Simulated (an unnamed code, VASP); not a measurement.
Timings for BeB15P16: PBE, HSE06 and more

The system is a supercell of composition BeB15P16 with a charge of −1 per cell. A run at the HSE06 level (32 atoms, 1×1×1 shifted k mesh) took 3.7 min in VASP, with 1 MPI rank on an Intel Xeon.

Cell: 32 atoms, edges of 7.878 Å, angles of 109.5°, 11.76 Å³ per atom. Single points with forces and stress, run with VASP 6.6.1. Settings: no spin polarisation. Each one ran with 1 MPI rank on an Intel Xeon.

Method  Basis                   k mesh         Largest force (eV/Å)  Wall time  Notes
PBE     PAW (B, Be, P), 520 eV  1×1×1          0.040                 53 s
r²SCAN  PAW (B, Be, P), 460 eV  1×1×1 shifted  0.081                 3.7 min    symmetry off; also fields on a grid
HSE06   PAW (B, Be, P), 420 eV  1×1×1 shifted  0.102                 3.7 min    PRECFOCK = Fast; symmetry off

No ratio to PBE is drawn for r²SCAN or HSE06, since the runs differ in settings. The times of r²SCAN and HSE06 include a first step with PBE, which took 83 s and 64 s.

The cell is the same as above. Single points with forces, computed with the unnamed code. Settings: a 1×1×1 shifted k mesh; no spin polarisation. Hardware for each run: one NVIDIA H100 GPU and 2 threads of an AMD EPYC 7R13 (Zen 3).

Method  Basis                         Gap (eV)  Largest force (eV/Å)
PBE     PAW (an earlier set), 550 eV  2.98      0.024
r²SCAN  PAW (an earlier set), 500 eV  3.27      0.053

Each step of the HSE06 run was launched with:
    mpirun -np 1 vasp_std > vasp.out

Each time is the wall time of a single run on a host shared with other jobs, which makes it rough. The unnamed code was a development build of December 2026. Gaps lie between the cell's highest filled and lowest empty level on the k mesh. The 1×1×1 mesh is coarse, and a denser one would cost more. Results belong to these settings; their convergence is not shown here.
